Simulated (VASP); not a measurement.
# The cost of calculations on TbO

The system is a crystal of composition TbO. A run at the r²SCAN+U level (2 atoms, 6×6×6 k mesh) needed 10 min in VASP, with 1 MPI rank on an Intel Xeon.

Cell: 2 atoms, space group F-43m, edges of 3.589 Å, angles of 60°, 16.35 Å³ per atom. Single points, run with VASP 6.6.1. Settings: a 6×6×6 k mesh.

| Method | Basis | Gap (eV) | Pressure (GPa) | Net moment (μB) | Wall time | Hardware | Notes |
| --- | --- | --- | --- | --- | --- | --- | --- |
| PBE+U | PAW (O, Tb), 600 eV | none | 19.3 | 6.87 | 4.5 min | 1 MPI rank, AMD EPYC (Zen 5) | U = 8 eV on Tb; spin-polarised; also populations |
| PBEsol+U | PAW (O, Tb), 600 eV | none | 15.4 | – | 24 s | 1 MPI rank, AMD EPYC (Zen 5) | U = 6 eV on Tb; no spin polarisation; also fields on a grid |
| r²SCAN+U | PAW (O, Tb), 800 eV | none | 18.0 | 5.27 | 10 min | 1 MPI rank, Intel Xeon | U = 1 eV on Tb; spin-polarised; also populations and fields on a grid |

No ratio to PBE+U is drawn for r²SCAN+U, since the runs differ in hardware and settings. The time of r²SCAN+U includes a first step with PBE, which took 4.2 min.

Each step of the r²SCAN+U run was launched with `mpirun -np 1 vasp_std > vasp.out`.

Times are wall-clock times, each measured once on a host shared with other jobs, which makes it rough. Some runs may not have reached the lowest state. Results belong to these settings; their convergence is not shown here.
